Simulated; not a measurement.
# What r²SCAN and B3LYP5 cost for C4H2Cl2Ti

C4H2Cl2Ti (SMILES C#[C][Ti]([Cl])([Cl])[C]#C) has 9 atoms, and is taken here as neutral and with spin multiplicity 3, which need not be its ground state. A run at the B3LYP5/aug-pcseg-2 level (411 basis functions) took 4.6 min, on 4 threads of an Arm Neoverse V2. Every run below took under five minutes.

Neighbour distances: Ti–Cl 2.16 Å, Ti–C 2.06 Å, C–C 1.21 Å, C–H 1.06 Å. Single points, computed with an electronic-structure code. Settings: unrestricted. Each one ran with 2 threads of an Arm Neoverse V2.
- r²SCAN-D4 (def2-SVP, 133 functions; no search from other starts): 14 s; energy −1922.71786 hartree
- HF (STO-3G, 58 functions): 6.9 s; energy −1899.67937 hartree

No ratio is drawn from the two times, since the runs differ in settings. ⟨S²⟩ of the unrestricted determinant reaches 2.29, against 2.00 for a pure spin state.

Another geometry was used too. Neighbour distances: Ti–Cl 2.17 Å, Ti–C 2.00 Å, C–C 1.22 Å, C–H 1.07 Å. Single point with forces, run with an electronic-structure code. Settings: aug-pcseg-2 (411 functions); unrestricted. B3LYP5 took 4.6 min on 4 threads of an Arm Neoverse V2. Result: energy −1923.25242 hartree, dipole 4.41 D.

The B3LYP5/aug-pcseg-2 run was launched with `dft run in.yaml --threads 4 --pin off --events-out ev --progress --plain --max-ram 11315MiB`.

Each time is the wall time of a single run on a shared host, where other jobs can slow it. The times of the program are those of a development build of December 2026. Unless noted, its times include a search for a lower state from other starts. Results belong to these settings; their convergence is not shown here.
